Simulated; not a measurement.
# Timings for InH2SO: PBE, CCSD(T) and more

InH2SO has 5 atoms, and is taken here with a charge of −1 and with spin multiplicity 1. A run at the CCSD(T)/def2-TZVPPD level (181 basis functions) took 81 s, on 2 threads of an Arm Neoverse V1.

Neighbour distances: In–S 2.66 Å, In–O 2.10 Å, S–H 1.34 Å, O–H 0.96 Å. Single points, computed with an electronic-structure code. Settings: def2-TZVPPD (181 functions); core potential. Each run used 2 threads of an Arm Neoverse V1.

| Method | Energy (hartree) | Correlation energy (hartree) | HOMO–LUMO gap (eV) | Wall time | Notes |
| --- | --- | --- | --- | --- | --- |
| PBE-D4 | −664.68771 | – | – | 2.2 s |  |
| r²SCAN-D4 | −664.93634 | – | – | 5.5 s |  |
| B3LYP-D4 | −665.02868 | – | – | 3.5 s |  |
| PBE0-D4 | −664.70936 | – | 4.24 | 3.4 s |  |
| ωB97M-V | −664.82922 | – | – | 12 s |  |
| CCSD(T) | −663.68269 | −0.76772 | – | 81 s | 10 frozen orbitals |

With matching settings and hardware, r²SCAN-D4 took about 2.5 times as long as PBE-D4, ωB97M-V about 5.2 times and CCSD(T) about 37 times.

The CCSD(T) run was launched with `dft run in.yaml --threads 2 --pin off --events-out ev --progress --plain --max-ram 4352MiB`.

Times are wall-clock times, each measured once on a shared host, where other jobs can slow it. The times of the program are those of a development build of December 2026. Unless noted, its times include a search for a lower state from other starts. Results belong to these settings; their convergence is not shown here.
